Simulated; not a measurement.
Timings for P3: PBE, CCSD(T) and more

P3 has 3 atoms, and is taken here as neutral and with spin multiplicity 4, which need not be its ground state. A run at the CCSD(T)/def2-TZVPP level (126 basis functions) finished in 14 s, on 4 threads of an Intel Xeon at 2.5 GHz, building on an earlier run. Every run below took under a minute.

Neighbour distances: P–P 2.10 to 2.31 Å. Single points, computed with an electronic-structure code. Settings: unrestricted; started from an earlier run. Hardware for each run: 4 threads of an Intel Xeon at 2.5 GHz.

Method      Basis                       Energy (hartree)  Correlation energy (hartree)  Wall time  Notes
PBE-D4      def2-TZVP (111 functions)   −1023.53641       –                             2.8 s      no search from other starts
B97M-V      def2-TZVP (111 functions)   −1023.72852       –                             8.0 s      no search from other starts
r²SCAN-D4   def2-TZVP (111 functions)   −1023.92003       –                             5.5 s      no search from other starts
HF          def2-TZVP (111 functions)   −1022.16892       –                             6.0 s      no search from other starts
PBE0-D4     def2-TZVP (111 functions)   −1023.61313       –                             6.0 s
r²SCAN0-D4  def2-TZVP (111 functions)   −1023.90415       –                             7.0 s      no search from other starts
ωB97M-V     def2-TZVP (111 functions)   −1023.92802       –                             17 s       no search from other starts
B2PLYP      def2-TZVP (111 functions)   −1023.61969       –                             7.0 s      15 frozen orbitals; no search from other starts
MP2         def2-TZVP (111 functions)   −1022.54118       −0.37226                      3.1 s      15 frozen orbitals; no search from other starts
RPA@PBE     def2-TZVP (111 functions)   −1022.78805       −0.66050                      3.1 s      15 frozen orbitals; no search from other starts
CCSD(T)     def2-TZVPP (126 functions)  −1022.60935       −0.44024                      14 s       15 frozen orbitals; no search from other starts

No ratio to PBE-D4/def2-TZVP is drawn for the higher levels, because of different settings or a start from an earlier run.

The CCSD(T)/def2-TZVPP run was launched with:
    dft run in.yaml --threads 4 --pin off --events-out ev --progress --plain --max-ram 3916MiB

Each time is the wall time of a single run on a shared host, where other jobs can slow it. The times of the program are those of a development build of December 2026. Unless noted, its times include a search for a lower state from other starts. Results belong to these settings; their convergence is not shown here.
